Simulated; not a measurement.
Timings for C2H3BrLi: r²SCAN, CCSD(T) and more

C2H3BrLi has 7 atoms, and is taken here with a charge of −1 and with spin multiplicity 1. A run at the CCSD(T)/def2-SVPD level (117 basis functions) needed 5.4 s, on 2 threads of an Arm Neoverse V2. Every run below took under ten seconds.

Neighbour distances: Li–Br 2.43 Å, C–C 1.21 Å, C–H 1.07 to 1.08 Å, Li–H 1.73 Å. No bond of normal length joins C2H2 and LiHBr, which come within 2.61 Å. Single points, computed with an electronic-structure code. Each one ran with 2 threads of an Arm Neoverse V2.

Method   Basis                        Energy (hartree)  Correlation energy (hartree)  HOMO–LUMO gap (eV)  Wall time  Notes
PBE0     def2-TZVPD (175 functions)   −2659.32269       –                             4.65                4.2 s      also forces
MP2      def2-TZVPPD (204 functions)  −2658.05515       −0.66244                      –                   3.9 s      11 frozen orbitals
CCSD(T)  def2-SVPD (117 functions)    −2657.58080       −0.59201                      –                   5.4 s      11 frozen orbitals

No ratio to PBE0/def2-TZVPD is drawn for MP2/def2-TZVPPD or CCSD(T)/def2-SVPD, since the runs differ in settings.

Another geometry was used too. Neighbour distances: Li–Br 2.43 Å, C–C 1.20 Å, C–H 1.05 Å, Li–H 1.44 Å. No bond of normal length joins C2H2 and LiHBr, which come within 2.60 Å. Single point, computed with an electronic-structure code. Settings: def2-SVPD (117 functions); no search from other starts. r²SCAN-D4 took 1.7 s on 2 threads of an Arm Neoverse V2. Result: energy −2659.26720 hartree.

The CCSD(T)/def2-SVPD run was launched with:
    dft run input.yaml --threads 2 --pin off --max-ram 4350MiB --events-out events.jsonl --progress --plain --runs-dir runs

Each time is the wall time of a single run on a shared host, where other jobs can slow it. The times of the program are those of a development build of December 2026. Unless noted, its times include a search for a lower state from other starts. Results belong to these settings; their convergence is not shown here.
